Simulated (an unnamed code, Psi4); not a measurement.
# What r²SCAN cost for C2H6AlO

C2H6AlO (SMILES [CH2][CH2][AlH][OH]) has 10 atoms, and is taken here as neutral and with spin multiplicity 2. A run at the r²SCAN-D4/def2-SVP level (90 basis functions) finished in 5.7 s in the unnamed code, on 1 thread of an Arm Neoverse V1.

Neighbour distances include: Al–O 1.64 Å, Al–C 2.12 Å, C–C 1.43 Å, Al–H 1.54 Å. Single points, computed with the unnamed code. Settings: unrestricted. Each run used 1 thread of an Arm Neoverse V1.

| Method | Basis | Energy (hartree) | Wall time | Notes |
| --- | --- | --- | --- | --- |
| r²SCAN-D4 | def2-SVP (90 functions) | −397.14676 | 5.7 s | no search from other starts |
| HF | STO-3G (30 functions) | −391.10104 | 0.24 s |  |

No cost ratio is given, since the runs differ in settings.

Another geometry was used too. Neighbour distances include: Al–O 1.70 Å, Al–C 1.96 Å, C–C 1.53 Å, Al–H 1.58 Å. Single point, computed with Psi4 1.11. Settings: def2-SVP (90 functions); unrestricted; density fitting; BP86. Result: energy −397.27232 hartree, dipole 0.71 D.

The r²SCAN-D4/def2-SVP run was launched with `dft run input.yaml --threads 1 --pin off --max-ram 2610MiB --events-out events.jsonl --progress --plain --runs-dir runs`.

Times are wall-clock times, each measured once on a shared host, where other jobs can slow it. The times of the unnamed code are those of a development build of December 2026. Unless noted, its times include a search for a lower state from other starts. Results belong to these settings; their convergence is not shown here.
